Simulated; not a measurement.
# Mg32Te31Cl at 2 levels of theory: results, times and hardware

The system is a supercell of composition Mg32Te31Cl with a charge of +1 per cell. A run at the HSE06 level (64 atoms, 1×1×1 shifted k mesh) finished in 42 s, on one NVIDIA GB200 GPU and 8 threads of an Arm Neoverse V2. Every run below took under a minute.

Cell: 64 atoms, edges of 12.878 Å, angles of 90°, 33.37 Å³ per atom. Single point with forces, populations and analysis of states, computed with an electronic-structure code. Settings: plane waves to 420 eV with PAW; a 1×1×1 shifted k mesh; no spin polarisation; symmetry off. HSE06 took 42 s on one NVIDIA GB200 GPU and 8 threads of an Arm Neoverse V2. Result: gap 3.56 eV, largest force 0.056 eV/Å.

Starting cell: 64 atoms, edges of 12.878 Å, angles of 90°, 33.37 Å³ per atom. Its atoms' positions may differ from those above. Relaxation of the atoms, run with an electronic-structure code. Further output: populations. Settings: plane waves to 420 eV with PAW; a 1×1×1 shifted k mesh; no spin polarisation; symmetry off. PBEsol took 7.8 s on one NVIDIA GB200 GPU and 8 threads of an Arm Neoverse V2. Result: gap 2.67 eV.

The HSE06 run was launched with `dft run in.yaml --threads 8 --pin off --max-ram 118750MiB --runs-dir r --events-out ev --progress --plain --backend cuda --devices 0, --max-vram 170GiB`.

Each time is the wall time of a single run on a shared host, where other jobs can slow it. Other jobs may have used the GPU too. The times of the program are those of a development build of December 2026. Gaps lie between the cell's highest filled and lowest empty level on the k mesh. Results belong to these settings; their convergence is not shown here.
